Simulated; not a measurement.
# The cost of calculations on Zn8Ga16HO32

The system is a supercell of composition Zn8Ga16HO32 with a charge of −1 per cell. A run at the HSE06 level (57 atoms, 1×1×1 shifted k mesh) finished in 12 s, on one NVIDIA GB200 GPU and 8 threads of an Arm Neoverse V2.

Cell: 57 atoms, edges of 8.340 Å, angles of 90°, 10.18 Å³ per atom. Single point with forces, populations and analysis of states, run with an electronic-structure code. Settings: plane waves to 420 eV with PAW; a 1×1×1 shifted k mesh; no spin polarisation; symmetry off. HSE06 took 12 s on one NVIDIA GB200 GPU and 8 threads of an Arm Neoverse V2. Result: gap 2.78 eV, largest force 0.439 eV/Å.

Starting cell: 57 atoms, edges of 8.340 Å, angles of 90°, 10.18 Å³ per atom. Its atoms' positions may differ from those above. Relaxation of the atoms, run with an electronic-structure code. Further output: populations. Settings: plane waves to 420 eV with PAW; a 1×1×1 shifted k mesh; no spin polarisation; symmetry off. PBEsol took 4.7 s on one NVIDIA GB200 GPU and 8 threads of an Arm Neoverse V2. Result: gap 1.51 eV.

The HSE06 run was launched with `dft run in.yaml --threads 8 --pin off --max-ram 118750MiB --runs-dir r --events-out ev --progress --plain --backend cuda --devices 0, --max-vram 170GiB`.

Times are wall-clock times, each measured once on a shared host, where other jobs can slow it. Other jobs may have used the GPU too. The program was a development build of December 2026, and later builds may differ in speed. Gaps lie between the cell's highest filled and lowest empty level on the k mesh. The 1×1×1 mesh is coarse, and a denser one would cost more. Results belong to these settings; their convergence is not shown here.
